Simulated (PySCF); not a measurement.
# The cost of calculations on C3H3DyS6

C3H3DyS6 has 13 atoms, and is taken here as neutral and with spin multiplicity 1. A run at the PBE0 level (198 basis functions) finished in 16 s in PySCF, on 4 threads of an Intel Xeon Platinum 8488C (Sapphire Rapids), building on an earlier run. Every run below took under a minute.

Neighbour distances: Dy–S 2.80 Å, Dy–C 3.09 Å, C–S 1.70 Å, C–H 1.11 Å. Single points with forces, run with PySCF 2.14.0. Settings: Dy lcecp-1-SVP with ECP55, S def2-SVP, C def2-SVP, H def2-SVP (198 functions); density fitting; 9 f electrons in the core, outside the multiplicity; started from an earlier run. Each one ran with 4 threads of an Intel Xeon Platinum 8488C (Sapphire Rapids).

| Method | Energy (hartree) | HOMO–LUMO gap (eV) | Wall time |
| --- | --- | --- | --- |
| BLYP | −2541.63626 | 2.71 | 15 s |
| TPSS | −2541.90414 | 2.91 | 22 s |
| HF | −2536.52119 | 10.36 | 9.9 s |
| PBE0 | −2540.74647 | 4.60 | 16 s |

No ratio to BLYP is drawn for TPSS or PBE0, because of a start from an earlier run.

The PBE0 run was launched with `OMP_NUM_THREADS=4 python run.py`.

Times are wall-clock times, each measured once on a host shared with other jobs, which makes it rough. The results hold for the settings shown, and need not be converged.
